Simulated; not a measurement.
What HF and r²SCAN cost for CAlOSi

CAlOSi has 4 atoms, and is taken here with a charge of +1 and with spin multiplicity 3, which need not be its ground state. A run at the r²SCAN-D4/def2-SVP level (64 basis functions) needed 3.3 s, on 1 thread of an AMD EPYC 7R43 (Zen 3). Every run below took under ten seconds.

Neighbour distances include: Si–O 1.75 Å, Al–O 1.79 Å, Si–C 1.85 Å, Al–C 1.97 Å. Single points, run with an electronic-structure code. Settings: unrestricted. Hardware for each run: 1 thread of an AMD EPYC 7R43 (Zen 3).

Method     Basis                    Energy (hartree)  Wall time  Notes
r²SCAN-D4  def2-SVP (64 functions)  −644.46993        3.3 s      no search from other starts
HF         STO-3G (28 functions)    −635.61321        0.69 s

No cost ratio is given, since the runs differ in settings.

The r²SCAN-D4/def2-SVP run was launched with:
    dft run input.yaml --threads 1 --pin off --max-ram 2610MiB --events-out events.jsonl --progress --plain --runs-dir runs

Times are wall-clock times, each measured once on a host shared with other jobs, which makes it rough. The times of the program are those of a development build of December 2026. Unless noted, its times include a search for a lower state from other starts. Results belong to these settings; their convergence is not shown here.
